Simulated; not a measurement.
SnH5SCl: results and run times by method

SnH5SCl has 8 atoms, and is taken here as neutral and with spin multiplicity 1. A geometry optimisation at the r²SCANh-D4/def2-SVP level (87 basis functions) finished in 32 s, on 2 threads of an Arm Neoverse V2. Every run below took under a minute.

Neighbour distances at the start include: Sn–Cl 2.36 Å, Sn–S 2.43 Å, Sn–H 1.70 Å, S–H 1.35 Å. No bond of normal length joins SnH3SCl and H2, which come within 2.61 Å. Geometry optimisation, run with an electronic-structure code. Settings: def2-SVP (87 functions); core potential. r²SCANh-D4 took 32 s on 2 threads of an Arm Neoverse V2. Result: energy −1075.45250 hartree, dipole 2.36 D.

Neighbour distances at the start include: Sn–Cl 2.37 Å, Sn–S 2.44 Å, Sn–H 1.70 to 1.71 Å, S–H 1.35 Å. No bond of normal length joins SnH3SCl and H2, which come within 2.61 Å. Geometry optimisation, run with an electronic-structure code. Settings: def2-SVP (87 functions); core potential. r²SCAN took 13 s on 2 threads of an Intel Xeon Platinum 8559C (Emerald Rapids). Result: energy −1075.46499 hartree, dipole 2.33 D.

The r²SCANh-D4 run was launched with:
    dft run input.yaml --threads 2 --pin off --max-ram 3072MiB --backend cpu --events-out ev --progress --plain --runs-dir out

Times are wall-clock times, each measured once on a shared host, where other jobs can slow it. The program was a development build of December 2026, and later builds may differ in speed. Unless noted, its times include a search for a lower state from other starts. The results hold for the settings shown, and need not be converged.
